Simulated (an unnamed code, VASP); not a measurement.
# VN at 2 levels of theory: results, times and hardware

The system is a crystal of composition VN. A relaxation of cell and atoms at the r²SCAN level (6 atoms, 12×12×14 k mesh) needed 96 s in the unnamed code, on 1 thread of an Intel Xeon Platinum 8259CL (Cascade Lake).

Starting cell: 6 atoms, space group P6/mmm, edges of 4.939, 4.939 and 2.665 Å, angles of 90°, 90° and 120°, 9.39 Å³ per atom. Relaxation of cell and atoms, computed with the unnamed code. Settings: plane waves to 500 eV with PAW; a 12×12×14 k mesh; no spin polarisation. r²SCAN took 96 s on 1 thread of an Intel Xeon Platinum 8259CL (Cascade Lake). Result: relaxed volume 9.39 Å³/atom, no gap.

Another cell: 6 atoms, space group P6/mmm, edges of 4.960, 4.960 and 2.767 Å, angles of 90°, 90° and 120°, 9.83 Å³ per atom. Single point with forces, stress and populations, run with VASP 6.6.1. Settings: plane waves to 600 eV with PAW (N, V_sv); a 6×6×6 k mesh; spin-polarised; PBEsol. Result: no gap, pressure −17.6 GPa.

The r²SCAN run was launched with `dft run input.yaml --threads 1 --pin off --max-ram 2560MiB --backend cpu --events-out ev --progress --plain --runs-dir out`.

Times are wall-clock times, each measured once on a host shared with other jobs, which makes it rough. The unnamed code was a development build of December 2026, and later builds may differ in speed. Results belong to these settings; their convergence is not shown here.
